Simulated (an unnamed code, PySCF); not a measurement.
# CH6OSi: results and run times by method

CH6OSi (SMILES OC[SiH3]) has 9 atoms, and is taken here as neutral and with spin multiplicity 1. A run at the CCSD(T)/def2-TZVP level (135 basis functions) finished in 17 s in the unnamed code, on 2 threads of an Intel Xeon at 2.5 GHz (Skylake/Cascade Lake).

Neighbour distances include: Si–C 1.91 Å, C–O 1.42 Å, Si–H 1.46 to 1.47 Å, O–H 0.96 Å. Single points, computed with the unnamed code. Hardware for each run: 2 threads of an Intel Xeon at 2.5 GHz (Skylake/Cascade Lake).
- r²SCAN-D4 (def2-SVP, 76 functions; no search from other starts): 2.4 s; energy −406.12898 hartree
- HF (STO-3G, 25 functions): 0.40 s; energy −400.32383 hartree

No ratio is drawn from the two times, since the runs differ in settings.

Another geometry was used too. Neighbour distances include: Si–C 1.90 Å, C–O 1.41 Å, Si–H 1.49 to 1.50 Å, O–H 0.96 Å. NMR calculation with field gradients, computed with PySCF 2.14.0 (with in-house routines). Settings: pcSseg-2 (199 functions); density fitting; PBE0. Result: mean C shielding 131.9 ppm, mean H shielding 28.17 ppm, HOMO–LUMO gap 7.72 eV.

Another geometry was used too. Neighbour distances include: Si–C 1.90 Å, C–O 1.44 Å, Si–H 1.48 to 1.49 Å, O–H 0.96 Å. Single point, computed with the unnamed code. Settings: def2-TZVP (135 functions). CCSD(T) (7 frozen orbitals) took 17 s on 2 threads of an Intel Xeon at 2.5 GHz (Skylake/Cascade Lake). Result: energy −405.78151 hartree, correlation energy −0.58996 hartree.

The CCSD(T)/def2-TZVP run was launched with `dft run input.yaml --threads 2 --pin off --max-ram 4350MiB --events-out events.jsonl --progress --plain --runs-dir runs`.

Times are wall-clock times, each measured once on a shared host, where other jobs can slow it. The times of the unnamed code are those of a development build of December 2026. Unless noted, its times include a search for a lower state from other starts. The results hold for the settings shown, and need not be converged.
